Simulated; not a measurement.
# How long does r²SCAN take for CH3Si2?

CH3Si2 (SMILES [CH-]=[SiH][SiH]) has 6 atoms, and is taken here with a charge of −1 and with spin multiplicity 1. A run at the r²SCAN-D4/def2-SVPD level (92 basis functions) took 1.3 s, on 1 thread of an Intel Xeon 6975P-C (Granite Rapids).

Neighbour distances: Si–Si 2.22 Å, Si–C 1.75 Å, Si–H 1.55 to 1.59 Å, C–H 1.12 Å. Single points, computed with an electronic-structure code. Hardware for each run: 1 thread of an Intel Xeon 6975P-C (Granite Rapids).
- r²SCAN-D4 (def2-SVPD, 92 functions; no search from other starts): 1.3 s; energy −618.46990 hartree, HOMO–LUMO gap 0.61 eV
- HF (STO-3G, 26 functions): 0.10 s; energy −609.90994 hartree

No ratio is drawn from the two times, since the runs differ in settings. The highest filled level lies above zero in at least one run, where the extra charge is then held only by the finite basis.

The r²SCAN-D4/def2-SVPD run was launched with `dft run input.yaml --threads 1 --pin off --max-ram 2610MiB --events-out events.jsonl --progress --plain --runs-dir runs`.

Each time is the wall time of a single run on a host shared with other jobs, which makes it rough. The times of the program are those of a development build of December 2026. Unless noted, its times include a search for a lower state from other starts. The results hold for the settings shown, and need not be converged.
